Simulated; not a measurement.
# How long does CCSD(T) take for C2H7NOSi2?

C2H7NOSi2 has 13 atoms, and is taken here as neutral and with spin multiplicity 1. A run at the CCSD(T)/def2-TZVPP level (306 basis functions) needed 8.0 s, on one NVIDIA H100 GPU and 2 threads of an AMD EPYC 7R13 (Zen 3). Every run below took under ten seconds.

Neighbour distances include: Si–Si 2.77 Å, Si–O 1.65 to 1.66 Å, Si–N 1.76 Å, Si–C 1.85 to 1.91 Å. Single points, run with an electronic-structure code. Each one ran with one NVIDIA H100 GPU and 2 threads of an AMD EPYC 7R13 (Zen 3).

| Method | Basis | Energy (hartree) | Correlation energy (hartree) | HOMO–LUMO gap (eV) | Dipole (D) | Wall time | Notes |
| --- | --- | --- | --- | --- | --- | --- | --- |
| PBE-D4 | def2-TZVPP (306 functions) | −789.04453 | – | 3.22 | 0.77 | 8.0 s | also forces |
| r²SCAN-D4 | def2-TZVPP (306 functions) | −789.42846 | – | 3.62 | 0.82 | 7.0 s | also forces |
| B3LYP-D4 | def2-TZVPP (306 functions) | −789.65761 | – | 5.19 | 0.85 | 6.5 s | also forces |
| PBE0-D4 | def2-TZVPP (306 functions) | −789.11416 | – | 5.62 | – | 6.5 s |  |
| ωB97X-V | def2-TZVPP (306 functions) | −789.43687 | – | 10.30 | – | 4.1 s |  |
| B2PLYP | def2-TZVPP (306 functions) | −789.19077 | – | – | – | 8.5 s | 14 frozen orbitals |
| MP2 | def2-QZVPP (578 functions) | −788.30438 | −1.06556 | – | – | 6.0 s | 14 frozen orbitals |
| CCSD(T) | def2-TZVPP (306 functions) | −788.29424 | −1.08398 | – | – | 8.0 s | 14 frozen orbitals |

No ratio to PBE-D4/def2-TZVPP is drawn for the higher levels, because of different settings or a GPU on a shared host.

The CCSD(T)/def2-TZVPP run was launched with `dft run in.yaml --threads 2 --pin off --events-out ev --progress --plain --max-ram 32768MiB --backend cuda --devices 0, --max-vram 18GiB`.

Times are wall-clock times, each measured once on a host shared with other jobs, which makes it rough. Other jobs may have used the GPU too. The times of the program are those of a development build of December 2026. Unless noted, its times include a search for a lower state from other starts. The results hold for the settings shown, and need not be converged.
